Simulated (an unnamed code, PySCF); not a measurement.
# The cost of calculations on NbOCl4

NbOCl4 has 6 atoms, and is taken here with a charge of −1 and with spin multiplicity 1. A run at the CCSD(T)/def2-SVPD level (165 basis functions) needed 31 s in the unnamed code, on 4 threads of an Intel Xeon at 2.6 GHz, building on an earlier run.

Neighbour distances: Nb–Cl 2.42 Å, Nb–O 1.69 Å. Single points, run with the unnamed code. Settings: no search from other starts. Each run used 4 threads of an Intel Xeon at 2.6 GHz.

| Method | Basis | Energy (hartree) | Correlation energy (hartree) | HOMO–LUMO gap (eV) | Wall time | Notes |
| --- | --- | --- | --- | --- | --- | --- |
| BLYP-D4 | def2-TZVPD (264 functions) | −1973.51837 | – | 2.64 | 3.4 s | core potential; started from an earlier run |
| PBE-D4 | def2-TZVPD (264 functions) | −1972.74705 | – | 2.68 | 3.8 s | core potential; started from an earlier run; also forces |
| r²SCAN-D4 | def2-TZVPD (264 functions) | −1973.42021 | – | 3.04 | 5.5 s | core potential; started from an earlier run |
| HF | STO-3G (68 functions) | −5608.61894 | – | 12.45 | 0.45 s |  |
| PBE0-D4 | def2-TZVPD (264 functions) | −1972.83552 | – | 4.71 | 4.9 s | core potential; started from an earlier run |
| PBE-QIDH | def2-TZVPD (264 functions) | −1972.40935 | – | – | 8.5 s | 21 frozen orbitals; core potential; started from an earlier run |
| MP2 | def2-TZVPD (264 functions) | −1971.13603 | −1.43848 | – | 5.5 s | 21 frozen orbitals; core potential; started from an earlier run |
| RPA@PBE | def2-TZVPD (264 functions) | −1971.76301 | −2.16854 | – | 7.0 s | 21 frozen orbitals; core potential; started from an earlier run |
| CCSD(T) | def2-SVPD (165 functions) | −1970.20197 | −1.20938 | – | 31 s | 21 frozen orbitals; core potential; started from an earlier run |

No ratio to PBE-D4/def2-TZVPD is drawn for the higher levels, since the runs differ in settings.

Another geometry was used too. Neighbour distances: Nb–Cl 2.36 Å, Nb–O 1.69 Å. Single points, run with PySCF 2.14.0. Hardware for each run: 1 thread of an Arm Neoverse V1.

| Method | Basis | Energy (hartree) | Correlation energy (hartree) | HOMO–LUMO gap (eV) | Notes |
| --- | --- | --- | --- | --- | --- |
| TPSS | def2-SVP (117 functions) | −1972.88606 | – | 2.91 | core potential; also forces |
| HF | def2-SVP (117 functions) | −1968.95135 | – | 11.66 | core potential; also forces |
| PBE0 | def2-SVP (117 functions) | −1972.08495 | – | 4.82 | core potential; also forces |
| MP2 | def2-SVPD (165 functions) | −1970.14602 | −1.16116 | – | 21 frozen orbitals; core potential; also forces |
| CCSD(T) | STO-3G (68 functions) | −5608.89190 | −0.27254 | – | 35 frozen orbitals |

The CCSD(T)/def2-SVPD run was launched with `dft run in.yaml --threads 4 --pin off --events-out ev --progress --plain --max-ram 4787MiB`.

Times are wall-clock times, each measured once on a shared host, where other jobs can slow it. The times of the unnamed code are those of a development build of December 2026. Results belong to these settings; their convergence is not shown here.
